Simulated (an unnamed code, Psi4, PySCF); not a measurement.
# Timings for COSe: PBE, CCSD(T) and more

COSe (SMILES O=C=[Se]) has 3 atoms, and is taken here as neutral and with spin multiplicity 1. A run at the CCSD(T)/def2-TZVP level (110 basis functions) finished in 17 s in the unnamed code, on 1 thread of an Arm Neoverse V1.

Neighbour distances: C–Se 1.71 Å, C–O 1.15 Å. Single points, run with the unnamed code. Each run used 1 thread of an Arm Neoverse V1.

| Method | Basis | Energy (hartree) | Correlation energy (hartree) | Wall time | Notes |
| --- | --- | --- | --- | --- | --- |
| BLYP | STO-3G (28 functions) | −2486.55419 | – | 1.1 s |  |
| PBE | STO-3G (28 functions) | −2486.16982 | – | 1.1 s |  |
| r²SCAN | STO-3G (28 functions) | −2486.75307 | – | 3.3 s |  |
| HF | STO-3G (28 functions) | −2484.79242 | – | 0.20 s |  |
| HSE06 | STO-3G (28 functions) | −2486.37172 | – | 1.5 s |  |
| ωB97M-V | STO-3G (28 functions) | −2486.79250 | – | 17 s |  |
| ωB97X | STO-3G (28 functions) | −2486.73842 | – | 5.4 s |  |
| B2PLYP | STO-3G (28 functions) | −2486.23563 | – | 1.6 s | 11 frozen orbitals |
| MP2 | STO-3G (28 functions) | −2484.96380 | −0.17138 | 0.22 s | 11 frozen orbitals |
| RPA@PBE | STO-3G (28 functions) | −2485.03726 | −0.26822 | 1.9 s | 11 frozen orbitals |
| CCSD(T) | STO-3G (28 functions) | −2484.97535 | −0.18293 | 0.36 s | 11 frozen orbitals |
| CCSD(T) | def2-TZVP (110 functions) | −2513.29848 | −0.66624 | 17 s | 11 frozen orbitals |
| CCSDT | STO-3G (28 functions) | −2484.97576 | −0.18334 | 1.3 s | 11 frozen orbitals |
| CCSDT(Q) | STO-3G (28 functions) | −2484.97623 | −0.18381 | 1.6 s | 11 frozen orbitals |
| CCSDTQ | STO-3G (28 functions) | −2484.97621 | −0.18379 | 58 s | 11 frozen orbitals |
| full CI | STO-3G (28 functions) | −2484.97619 | – | 6.6 s | 11 frozen orbitals |

On like hardware and at like settings, ωB97M-V/STO-3G took about 15 times as long as PBE/STO-3G, B2PLYP/STO-3G about 1.4 times and full CI/STO-3G about 5.8 times. No ratio to PBE/STO-3G is drawn for some of the others, because of different settings, a very short run or possibly different loads on the hosts. CCSDTQ/STO-3G lies 0.86 millihartree below CCSD(T)/STO-3G.

Neighbour distances at the start: C–Se 1.71 Å, C–O 1.15 Å. Geometry optimisations, computed with the unnamed code.

| Method | Basis | Energy (hartree) | Correlation energy (hartree) | Dipole (D) | Wall time | Hardware | Notes |
| --- | --- | --- | --- | --- | --- | --- | --- |
| PBE-D4 | def2-TZVPP (110 functions) | −2514.47154 | – | 0.85 | 5.6 s | 2 threads, Arm Neoverse V2 |  |
| r²SCAN-D4 | def2-TZVPP (110 functions) | −2514.87875 | – | 0.77 | 10 s | 2 threads, Arm Neoverse V2 |  |
| B3LYP-D4 | def2-TZVPP (110 functions) | −2514.98195 | – | 0.77 | 7.5 s | 2 threads, Arm Neoverse V2 |  |
| B2PLYP | def2-TZVPP (110 functions) | −2514.49289 | – | – | 28 s | 2 threads, Arm Neoverse V2 | 11 frozen orbitals |
| MP2 | def2-TZVPP (110 functions) | −2513.27384 | −0.64450 | – | 16 s | 2 threads, Arm Neoverse V1 | 11 frozen orbitals |
| CCSD(T) | cc-pV(T+d)Z | −2513.29172 | −0.62195 | – | 3.5 min | 4 threads, Intel Xeon at 2.5 GHz (Skylake/Cascade Lake) | 11 frozen orbitals |

No ratio to PBE-D4/def2-TZVPP is drawn for the higher levels, because of different hardware or settings or possibly different numbers of steps.

Neighbour distances: C–Se 1.71 Å, C–O 1.15 Å. Single points, run with Psi4 1.11. Settings: def2-TZVP (110 functions).

| Method | Energy (hartree) | Correlation energy (hartree) | HOMO–LUMO gap (eV) | Dipole (D) | Hardware | Notes |
| --- | --- | --- | --- | --- | --- | --- |
| PBE | −2514.46899 | – | 5.00 | 0.74 | 1 thread, Intel Xeon 6975P-C (Granite Rapids) |  |
| r²SCAN | −2514.87783 | – | 5.47 | 0.71 | 1 thread, Intel Xeon 6975P-C (Granite Rapids) | also forces |
| HF | −2512.63224 | – | 13.28 | 0.55 | 1 thread, AMD EPYC 7R43 (Zen 3) | also forces |
| HSE06 | −2514.53051 | – | 6.26 | 0.74 | 1 thread, AMD EPYC 7R43 (Zen 3) |  |
| DSD-PBEP86 | −2513.93466 | – | – | – | 1 thread, AMD EPYC 7R43 (Zen 3) | 11 frozen orbitals; density fitting for correlation |
| MP2 | −2513.27329 | −0.64105 | – | – | 1 thread, AMD EPYC 7R43 (Zen 3) | 11 frozen orbitals |
| MP3 | −2513.25758 | −0.62534 | – | – | 1 thread, AMD EPYC 7R43 (Zen 3) | 11 frozen orbitals |
| CCSD(T) | −2513.29848 | −0.66624 | – | – | 1 thread, AMD EPYC 7R43 (Zen 3) | 11 frozen orbitals |

MP2 gives 96 % of the correlation energy of CCSD(T).

The geometry is the same as just above. Single points, computed with PySCF 2.14.0. Each run used 1 thread of an Arm Neoverse V1.

| Method | Basis | Energy (hartree) | Correlation energy (hartree) | HOMO–LUMO gap (eV) | Dipole (D) | Notes |
| --- | --- | --- | --- | --- | --- | --- |
| PBE | def2-TZVP (110 functions) | −2514.46898 | – | 5.00 | 0.74 |  |
| r²SCAN | def2-TZVP (110 functions) | −2514.87826 | – | 5.47 | 0.71 |  |
| HF | def2-SVP (60 functions) | −2512.19482 | – | 13.46 | 0.56 | also forces |
| B3LYP | def2-TZVP (110 functions) | −2514.97874 | – | 6.58 | 0.77 |  |
| B2PLYP | def2-TZVP (110 functions) | −2514.49269 | – | – | – | 11 frozen orbitals |
| MP2 | def2-SVP (60 functions) | −2512.73327 | −0.53845 | – | – | 11 frozen orbitals; also forces |
| CCSD(T) | def2-TZVP (110 functions) | −2513.29848 | −0.66624 | – | – | 11 frozen orbitals |

The CCSD(T)/def2-TZVP (unnamed code) run was launched with `dft run job.yaml --threads 1 --pin off --max-ram 3480MiB --events-out events.jsonl --progress --plain --runs-dir runs`.

Times are wall-clock times, each measured once on a host shared with other jobs, which makes it rough. The unnamed code was a development build of December 2026, and later builds may differ in speed. Unless noted, its times include a search for a lower state from other starts. The results hold for the settings shown, and need not be converged.
